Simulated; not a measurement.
What PBE and B3LYP cost for CH5Cl2GaO

CH5Cl2GaO has 10 atoms, and is taken here with a charge of +1 and with spin multiplicity 2. A run at the B3LYP-D4/def2-TZVPP level (264 basis functions) finished in 61 s, on 2 threads of an AMD EPYC 7R13 (Zen 3).

Neighbour distances include: Ga–Cl 2.18 Å, Ga–O 2.12 Å, Ga–C 1.95 Å, O–H 0.97 Å. Single points, computed with an electronic-structure code. Settings: def2-TZVPP (264 functions); unrestricted. Each one ran with 2 threads of an AMD EPYC 7R13 (Zen 3).

Method     Energy (hartree)  Wall time
PBE-D4     −2960.66265       24 s
r²SCAN-D4  −2961.33003       47 s
B3LYP-D4   −2961.54778       61 s
PBE0-D4    −2960.77079       42 s
ωB97X-V    −2961.08542       98 s

No ratio to PBE-D4 is drawn for the higher levels, because of searches for a lower state.

The B3LYP-D4 run was launched with:
    dft run in.yaml --threads 2 --pin off --events-out ev --progress --plain --max-ram 32768MiB --backend cpu

Each time is the wall time of a single run on a host shared with other jobs, which makes it rough. The times of the program are those of a development build of December 2026. Unless noted, its times include a search for a lower state from other starts. Results belong to these settings; their convergence is not shown here.
